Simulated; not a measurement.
# What r²SCAN and CCSD(T) cost for C5H6Cl2O

C5H6Cl2O (SMILES ClC(Cl)C1CC=CO1) has 14 atoms, and is taken here as neutral and with spin multiplicity 1. A run at the CCSD(T)/def2-SVP level (150 basis functions) took 47 s, on 4 threads of an Arm Neoverse V1.

Neighbour distances: C–Cl 1.79 to 1.80 Å, C–O 1.37 to 1.44 Å, C–C 1.33 to 1.55 Å, C–H 1.09 to 1.10 Å. Single points, run with an electronic-structure code. Each one ran with 4 threads of an Arm Neoverse V1.

| Method | Basis | Energy (hartree) | Correlation energy (hartree) | Wall time | Notes |
| --- | --- | --- | --- | --- | --- |
| MP2 | def2-TZVPP (354 functions) | −1188.21200 | −1.42910 | 17 s | 16 frozen orbitals |
| CCSD(T) | def2-SVP (150 functions) | −1187.39043 | −1.22915 | 47 s | 16 frozen orbitals |

No cost ratio is given, since the runs differ in settings.

Another geometry was used too. Neighbour distances: C–Cl 1.77 Å, C–O 1.37 to 1.42 Å, C–C 1.32 to 1.54 Å, C–H 1.07 to 1.10 Å. Single point, computed with an electronic-structure code. Settings: def2-SVP (150 functions); no search from other starts. r²SCAN-D4 took 3.3 s on 4 threads of an Arm Neoverse V1. Result: energy −1189.03918 hartree.

The CCSD(T)/def2-SVP run was launched with `dft run input.yaml --threads 4 --pin off --max-ram 7830MiB --events-out events.jsonl --progress --plain --runs-dir runs`.

Times are wall-clock times, each measured once on a host shared with other jobs, which makes it rough. The program was a development build of December 2026, and later builds may differ in speed. Unless noted, its times include a search for a lower state from other starts. Results belong to these settings; their convergence is not shown here.
